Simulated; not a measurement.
# The cost of calculations on B28N26

The system is a supercell of composition B28N26 with a charge of +1 per cell. A run at the HSE06 level (54 atoms, 1×1×1 shifted k mesh) finished in 76 s, on 8 threads of an Arm Neoverse V1, building on an earlier run. Every run below took under five minutes.

Cell: 54 atoms, edges of 7.688 Å, angles of 60°, 5.95 Å³ per atom. Single points with forces, run with an electronic-structure code. Settings: spin-polarised; total moment held. Each run used 8 threads of an Arm Neoverse V1.

| Method | Basis | k mesh | Gap (eV) | Largest force (eV/Å) | Net moment (μB) | Wall time | Notes |
| --- | --- | --- | --- | --- | --- | --- | --- |
| PBE | PAW (an earlier set), 420 eV | 2×2×2 shifted | 0.13 | 0.016 | 1.00 | 12 s | started from an earlier run; also populations, field gradients and analysis of states |
| r²SCAN | PAW (an earlier set), 500 eV | 2×2×2 shifted | 0.52 | 0.471 | 1.00 | 35 s |  |
| HSE06 | PAW (an earlier set), 420 eV | 1×1×1 shifted | 1.89 | 1.492 | 1.00 | 76 s | started from an earlier run; also populations, field gradients and analysis of states |

No ratio to PBE is drawn for r²SCAN or HSE06, since the runs differ in settings. At one k point in this cell, the results of HSE06 may be off.

The HSE06 run was launched with `dft run input.yaml --threads 8 --pin off --max-ram 18841MiB --backend cpu --events-out ev --progress --plain --runs-dir out`.

Times are wall-clock times, each measured once on a host shared with other jobs, which makes it rough. The times of the program are those of a development build of December 2026. With spin, its times can include a search for a lower state. Gaps lie between the cell's highest filled and lowest empty level on the k mesh. The 1×1×1 mesh is coarse, and a denser one would cost more. The results hold for the settings shown, and need not be converged.
